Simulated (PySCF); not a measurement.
# The cost of calculations on AcH14O7

AcH14O7 has 22 atoms, and is taken here with a charge of +3 and with spin multiplicity 1. A run at the PBE0 level (255 basis functions) needed 46 s in PySCF, on 4 threads of an Arm Neoverse V1, building on an earlier run. Every run below took under five minutes.

Neighbour distances: Ac–O 2.62 to 2.66 Å, O–H 0.98 to 0.99 Å. Single points with forces, run with PySCF 2.14.0. Settings: Ac Stuttgart RSC 1997 with ECP60, O def2-SVP, H def2-SVP (255 functions); density fitting; started from an earlier run. Hardware for each run: 4 threads of an Arm Neoverse V1.

| Method | Energy (hartree) | HOMO–LUMO gap (eV) | Wall time |
| --- | --- | --- | --- |
| r²SCAN | −909.31464 | 6.68 | 60 s |
| HF | −905.37540 | 16.63 | 22 s |
| PBE0 | −908.90458 | 8.73 | 46 s |
| TPSSh | −909.33133 | 7.36 | 73 s |

No ratio to r²SCAN is drawn for PBE0 or TPSSh, because of a start from an earlier run.

The PBE0 run was launched with `OMP_NUM_THREADS=4 python run.py`.

Times are wall-clock times, each measured once on a shared host, where other jobs can slow it. The results hold for the settings shown, and need not be converged.
